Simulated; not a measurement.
# What HF and r²SCAN cost for CH4BLiSi

CH4BLiSi has 8 atoms, and is taken here as neutral and with spin multiplicity 1. A run at the r²SCAN-D4/def2-SVP level (75 basis functions) finished in 2.8 s, on 1 thread of an Arm Neoverse V1.

Neighbour distances include: Si–C 1.89 Å, Li–Si 2.49 Å, B–C 1.38 Å, Li–C 2.41 Å. Single points, run with an electronic-structure code. Each one ran with 1 thread of an Arm Neoverse V1.

| Method | Basis | Energy (hartree) | Wall time | Notes |
| --- | --- | --- | --- | --- |
| r²SCAN-D4 | def2-SVP (75 functions) | −361.99081 | 2.8 s | no search from other starts |
| HF | STO-3G (28 functions) | −356.88734 | 0.14 s |  |

No ratio is drawn from the two times, since the runs differ in settings.

The r²SCAN-D4/def2-SVP run was launched with `dft run input.yaml --threads 1 --pin off --max-ram 2610MiB --events-out events.jsonl --progress --plain --runs-dir runs`.

Times are wall-clock times, each measured once on a host shared with other jobs, which makes it rough. The times of the program are those of a development build of December 2026. Unless noted, its times include a search for a lower state from other starts. The results hold for the settings shown, and need not be converged.
